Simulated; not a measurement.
# How long does r²SCAN take for SiHSO?

SiHSO (SMILES [O][Si].[SH]) has 4 atoms, and is taken here as neutral and with spin multiplicity 2. A run at the r²SCAN-D4/def2-SVP level (55 basis functions) needed 9.6 s, on 1 thread of an Arm Neoverse V2. Every run below took under ten seconds.

Neighbour distances: Si–O 1.51 Å, S–H 1.34 Å. No bond of normal length joins SiO and HS, which come within 1.80 Å. Single points, computed with an electronic-structure code. Settings: unrestricted. Each run used 1 thread of an Arm Neoverse V2.
- r²SCAN-D4 (def2-SVP, 55 functions; no search from other starts): 9.6 s; energy −763.09008 hartree
- HF (STO-3G, 24 functions): 1.3 s; energy −753.11063 hartree

No cost ratio is given, since the runs differ in settings.

The r²SCAN-D4/def2-SVP run was launched with `dft run input.yaml --threads 1 --pin off --max-ram 2610MiB --events-out events.jsonl --progress --plain --runs-dir runs`.

Times are wall-clock times, each measured once on a shared host, where other jobs can slow it. The program was a development build of December 2026, and later builds may differ in speed. Unless noted, its times include a search for a lower state from other starts. The results hold for the settings shown, and need not be converged.
